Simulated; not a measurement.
# AlH3O2 at 8 levels of theory: results, times and hardware

AlH3O2 has 6 atoms, and is taken here with a charge of +1 and with spin multiplicity 2. A run at the CCSD(T)/def2-TZVPP level (146 basis functions) finished in 14 s, on 4 threads of an Intel Xeon 6975P-C (Granite Rapids).

Neighbour distances: Al–O 1.69 Å, Al–H 1.57 Å, O–H 0.95 Å. Single points, run with an electronic-structure code. Settings: unrestricted. Hardware for each run: 4 threads of an Intel Xeon 6975P-C (Granite Rapids).

| Method | Basis | Energy (hartree) | Correlation energy (hartree) | Wall time | Notes |
| --- | --- | --- | --- | --- | --- |
| PBE-D4 | def2-TZVPP (146 functions) | −394.16803 | – | 2.7 s |  |
| r²SCAN-D4 | def2-TZVPP (146 functions) | −394.36021 | – | 6.0 s |  |
| B3LYP-D4 | def2-TZVPP (146 functions) | −394.48209 | – | 3.8 s |  |
| PBE0-D4 | def2-TZVPP (146 functions) | −394.17144 | – | 3.6 s |  |
| ωB97M-V | def2-TZVPP (146 functions) | −394.37217 | – | 10 s |  |
| B2PLYP | def2-TZVPP (146 functions) | −394.22786 | – | 14 s | 7 frozen orbitals |
| MP2 | def2-QZVPP (274 functions) | −393.75282 | −0.54203 | 21 s | 7 frozen orbitals |
| CCSD(T) | def2-TZVPP (146 functions) | −393.73820 | −0.54222 | 14 s | 7 frozen orbitals |

No ratio to PBE-D4/def2-TZVPP is drawn for the higher levels, because of different settings or searches for a lower state. The T1 diagnostic reaches 0.046, so coupled cluster is less dependable here than usual.

The CCSD(T)/def2-TZVPP run was launched with `dft run in.yaml --threads 4 --pin off --events-out ev --progress --plain --max-ram 10444MiB`.

Each time is the wall time of a single run on a shared host, where other jobs can slow it. The times of the program are those of a development build of December 2026. Unless noted, its times include a search for a lower state from other starts. Results belong to these settings; their convergence is not shown here.
